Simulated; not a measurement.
KHfO3 at 2 levels of theory: results, times and hardware

The system is a crystal of composition KHfO3. A run at the r²SCAN level (5 atoms, 8×8×8 k mesh) needed 9.1 s, on 1 thread of an Intel Xeon at 2.6 GHz (Ice Lake).

Cell: 5 atoms, space group Pm-3m, edges of 4.178 Å, angles of 90°, 14.59 Å³ per atom. Single points with forces and stress, computed with an electronic-structure code. Settings: an 8×8×8 k mesh; no spin polarisation. Each run used 1 thread of an Intel Xeon at 2.6 GHz (Ice Lake).

Method  Basis        Gap (eV)  Pressure (GPa)  Wall time
PBE     PAW, 420 eV  none      1.0             3.6 s
r²SCAN  PAW, 500 eV  none      −2.7            9.1 s

No ratio is drawn from the two times, since the runs differ in settings.

The r²SCAN run was launched with:
    dft run input.yaml --threads 1 --pin off --max-ram 2560MiB --backend cpu --events-out ev --progress --plain --runs-dir out

Times are wall-clock times, each measured once on a host shared with other jobs, which makes it rough. The times of the program are those of a development build of December 2026. The results hold for the settings shown, and need not be converged.
